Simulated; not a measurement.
What PBE and CCSD(T) cost for TaS4

TaS4 has 5 atoms, and is taken here with a charge of −3 and with spin multiplicity 1. A run at the CCSD(T)/def2-SVPD level (143 basis functions) finished in 22 s, on 4 threads of an Arm Neoverse V2, building on an earlier run.

Neighbour distances: Ta–S 2.35 Å. Single points, run with an electronic-structure code. Settings: no search from other starts; core potential; started from an earlier run. Each run used 4 threads of an Arm Neoverse V2.

Method     Basis                       Energy (hartree)  Correlation energy (hartree)  HOMO–LUMO gap (eV)  Wall time  Notes
LDA        def2-TZVPD (227 functions)  −1644.37156       –                             1.21                1.6 s
PBE-D4     def2-TZVPD (227 functions)  −1649.29293       –                             1.10                2.8 s
B97M-V     def2-TZVPD (227 functions)  −1649.52798       –                             1.25                14 s
r²SCAN-D4  def2-TZVPD (227 functions)  −1649.85477       –                             1.62                8.0 s      also forces
B3LYP-D4   def2-TZVPD (227 functions)  −1650.02459       –                             2.03                4.5 s
BHLYP-D4   def2-TZVPD (227 functions)  −1649.78704       –                             3.44                4.7 s
PBE0-D4    def2-TZVPD (227 functions)  −1649.35821       –                             2.34                5.0 s
PBE-QIDH   def2-TZVPD (227 functions)  −1648.90309       –                             –                   8.0 s      20 frozen orbitals
MP2        def2-TZVPD (227 functions)  −1647.66532       −1.09639                      –                   3.7 s      20 frozen orbitals
RPA@PBE    def2-TZVPD (227 functions)  −1648.15017       −1.66730                      –                   7.0 s      20 frozen orbitals
CCSD(T)    def2-SVPD (143 functions)   −1646.98228       −0.95207                      –                   22 s       20 frozen orbitals

No ratio to PBE-D4/def2-TZVPD is drawn for the higher levels, because of different settings or a start from an earlier run. The highest filled level lies above zero in at least one run, where the extra charge is then held only by the finite basis.

The CCSD(T)/def2-SVPD run was launched with:
    dft run in.yaml --threads 4 --pin off --events-out ev --progress --plain --max-ram 3916MiB

Times are wall-clock times, each measured once on a shared host, where other jobs can slow it. The program was a development build of December 2026, and later builds may differ in speed. The results hold for the settings shown, and need not be converged.
